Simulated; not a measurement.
# Timings for Nb2MoB2: PBE and r²SCAN

The system is a crystal of composition Nb2MoB2. A relaxation of cell and atoms at the r²SCAN level (10 atoms, 6×6×12 k mesh) needed 4.7 min, on 1 thread of an Intel Xeon Platinum 8375C (Ice Lake). Every run below took under five minutes.

Starting cell: 10 atoms, space group P4/mbm, edges of 6.126, 6.126 and 3.292 Å, angles of 90°, 12.35 Å³ per atom. Relaxations of cell and atoms, computed with an electronic-structure code. Settings: a 6×6×12 k mesh; no spin polarisation.
- PBE (plane waves to 420 eV with PAW): 1.8 min on 1 thread of an Arm Neoverse V2; relaxed volume 12.29 Å³/atom, no gap
- r²SCAN (plane waves to 500 eV with PAW): 4.7 min on 1 thread of an Intel Xeon Platinum 8375C (Ice Lake); relaxed volume 12.22 Å³/atom, no gap

No cost ratio is given, since the runs differ in hardware and settings.

The r²SCAN run was launched with `dft run input.yaml --threads 1 --pin off --max-ram 2560MiB --backend cpu --events-out ev --progress --plain --runs-dir out`.

Times are wall-clock times, each measured once on a shared host, where other jobs can slow it. The times of the program are those of a development build of December 2026. Results belong to these settings; their convergence is not shown here.
